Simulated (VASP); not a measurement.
# Timings for Ti5H: PBE and r²SCAN

The system is a slab of composition Ti5H. A run at the r²SCAN level (6 atoms, 12×12×1 k mesh) finished in 51 min in VASP, with 1 MPI rank on an Intel Xeon Platinum 8488C (Sapphire Rapids).

Cell: 6 atoms, edges of 2.938, 2.938 and 24.712 Å, angles of 90°, 90° and 120°. Single point with forces and stress, computed with VASP 6.6.1. Settings: plane waves to 520 eV with PAW (H, Ti_sv); a 9×9×1 k mesh; no spin polarisation. PBE took 3.0 min with 1 MPI rank on an Intel Xeon 6975P-C (Granite Rapids). Result: no gap, largest force 0.612 eV/Å.

The forces show that the atoms are well away from equilibrium.

Another structure of this composition: 6 atoms, edges of 2.936, 2.936 and 28.272 Å, angles of 90°, 90° and 120°. Single point with forces and stress, computed with VASP 6.6.1. Settings: plane waves to 520 eV with PAW (H, Ti_sv); a 12×12×1 k mesh; no spin polarisation. r²SCAN took 51 min with 1 MPI rank on an Intel Xeon Platinum 8488C (Sapphire Rapids). Result: no gap, largest force 0.577 eV/Å.

The forces show that the atoms are well away from equilibrium. The time of r²SCAN includes a first step with PBE, which took 9.3 min. A busy host probably lengthened the run of r²SCAN.

Each step of the r²SCAN run was launched with `mpirun -np 1 vasp_std > vasp.out`.

Each time is the wall time of a single run on a shared host, where other jobs can slow it. The results hold for the settings shown, and need not be converged.
